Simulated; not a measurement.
Na2H at 2 levels of theory: results, times and hardware

Na2H has 3 atoms, and is taken here as neutral and with spin multiplicity 2. A run at the PBE0-D4/def2-SVPD level (44 basis functions) took 3.4 s, on 1 thread of an Arm Neoverse V1. Every run below took under ten seconds.

Neighbour distances: Na–Na 4.00 Å, Na–H 2.33 Å. Single points with forces, computed with an electronic-structure code. Settings: unrestricted.

Method   Basis                      Energy (hartree)  Dipole (D)  Wall time  Hardware
HF       def2-TZVPD (79 functions)  −324.23127        11.17       4.2 s      1 thread, Arm Neoverse N1
PBE0-D4  def2-SVPD (44 functions)   −324.79642        9.33        3.4 s      1 thread, Arm Neoverse V1

No cost ratio is given, since the runs differ in hardware and settings.

The PBE0-D4/def2-SVPD run was launched with:
    dft run input.yaml --threads 1 --pin off --max-ram 2560MiB --backend cpu --events-out ev --progress --plain --runs-dir out

Times are wall-clock times, each measured once on a host shared with other jobs, which makes it rough. The times of the program are those of a development build of December 2026. Unless noted, its times include a search for a lower state from other starts. Results belong to these settings; their convergence is not shown here.
